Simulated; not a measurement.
The cost of calculations on SrZr7O15

The system is a periodic cell of composition SrZr7O15. A relaxation of cell and atoms at the r²SCAN level (23 atoms, 2×4×4 k mesh) needed 3.5 min, on 8 threads of an Intel Xeon Platinum 8259CL (Cascade Lake). Every run below took under five minutes.

Starting cell: 23 atoms, space group Cm, edges of 10.125, 5.062 and 5.062 Å, angles of 90°, 11.28 Å³ per atom. Relaxations of cell and atoms, run with an electronic-structure code. Settings: a 2×4×4 k mesh; no spin polarisation.

Method  Basis                         Relaxed volume (Å³/atom)  Gap (eV)  Wall time  Hardware
PBE     PAW (an earlier set), 420 eV  12.21                     3.70      34 s       8 threads, AMD EPYC 9R45 (Zen 5)
PBEsol  PAW (an earlier set), 420 eV  11.77                     3.65      34 s       8 threads, AMD EPYC 9R45 (Zen 5)
r²SCAN  PAW (an earlier set), 500 eV  11.97                     4.15      3.5 min    8 threads, Intel Xeon Platinum 8259CL (Cascade Lake)

No ratio to PBE is drawn for r²SCAN, since the runs differ in hardware and settings.

The r²SCAN run was launched with:
    dft run input.yaml --threads 8 --pin off --max-ram 24576MiB --backend cpu --events-out ev --progress --plain --runs-dir out

Each time is the wall time of a single run on a host shared with other jobs, which makes it rough. The program was a development build of December 2026, and later builds may differ in speed. Gaps are read on the k mesh, which can miss the band edges. Results belong to these settings; their convergence is not shown here.
